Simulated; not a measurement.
# What PBEsol and PBE0 cost for C2H8NSc

C2H8NSc has 12 atoms, and is taken here with a charge of +1 and with spin multiplicity 2. A run at the PBE0/def2-TZVPD level (231 basis functions) finished in 15 s, on 2 threads of an Intel Xeon Platinum 8488C (Sapphire Rapids).

Neighbour distances: Sc–N 1.96 Å, Sc–C 2.20 Å, N–H 1.02 Å, C–H 1.11 Å. Single point, computed with an electronic-structure code. Settings: def2-TZVPD (231 functions); unrestricted. PBE0 took 15 s on 2 threads of an Intel Xeon Platinum 8488C (Sapphire Rapids). Result: energy −895.88726 hartree.

Another geometry was used too. Neighbour distances: Sc–N 1.97 Å, Sc–C 2.17 to 2.20 Å, N–H 1.09 to 1.12 Å, C–H 0.98 to 1.27 Å. The geometry need not be a minimum. Single point, run with an electronic-structure code. Settings: 6-31G* (92 functions); unrestricted. PBEsol-D3(BJ) took 6.5 s on 4 threads of an Arm Neoverse V1. Result: energy −894.20680 hartree.

The PBE0/def2-TZVPD run was launched with `dft run input.yaml --threads 2 --pin off --max-ram 5220MiB --events-out events.jsonl --progress --plain --runs-dir runs`.

Each time is the wall time of a single run on a host shared with other jobs, which makes it rough. The program was a development build of December 2026, and later builds may differ in speed. Unless noted, its times include a search for a lower state from other starts. Results belong to these settings; their convergence is not shown here.
